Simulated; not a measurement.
# Timings for Ge3Te2: PBE, CCSD(T) and more

Ge3Te2 has 5 atoms, and is taken here as neutral and with spin multiplicity 1. A run at the CCSD(T)/def2-SVP level (148 basis functions) finished in 50 s, on 4 threads of an Arm Neoverse V2, building on an earlier run. Every run below took under a minute.

Neighbour distances: Ge–Te 2.72 to 2.84 Å, Ge–Ge 2.72 Å. Single points, computed with an electronic-structure code. Settings: no search from other starts; core potential; started from an earlier run. Each one ran with 4 threads of an Arm Neoverse V2.

| Method | Basis | Energy (hartree) | Correlation energy (hartree) | HOMO–LUMO gap (eV) | Dipole (D) | Wall time | Notes |
| --- | --- | --- | --- | --- | --- | --- | --- |
| PBE-D4 | def2-TZVP (244 functions) | −6766.30562 | – | 2.19 | – | 4.3 s |  |
| r²SCAN-D4 | def2-TZVP (244 functions) | −6767.40884 | – | 2.36 | 0.07 | 11 s | also forces |
| LC-ωPBE | def2-TZVP (244 functions) | −6766.39549 | – | 7.25 | – | 7.5 s |  |
| PBE0-D4 | def2-TZVP (244 functions) | −6766.47744 | – | 3.54 | – | 12 s |  |
| ωB97M-V | def2-TZVP (244 functions) | −6766.82087 | – | 6.89 | – | 26 s |  |
| MP2 | def2-TZVP (244 functions) | −6761.87059 | −1.65197 | – | – | 12 s | 35 frozen orbitals |
| RPA@PBE | def2-TZVP (244 functions) | −6762.31130 | −2.18931 | – | – | 13 s | 35 frozen orbitals |
| CCSD(T) | def2-SVP (148 functions) | −6760.33018 | −0.92683 | – | – | 50 s | 35 frozen orbitals |

No ratio to PBE-D4/def2-TZVP is drawn for the higher levels, because of different settings or a start from an earlier run.

The CCSD(T)/def2-SVP run was launched with `dft run in.yaml --threads 4 --pin off --events-out ev --progress --plain --max-ram 4787MiB`.

Times are wall-clock times, each measured once on a shared host, where other jobs can slow it. The times of the program are those of a development build of December 2026. Results belong to these settings; their convergence is not shown here.
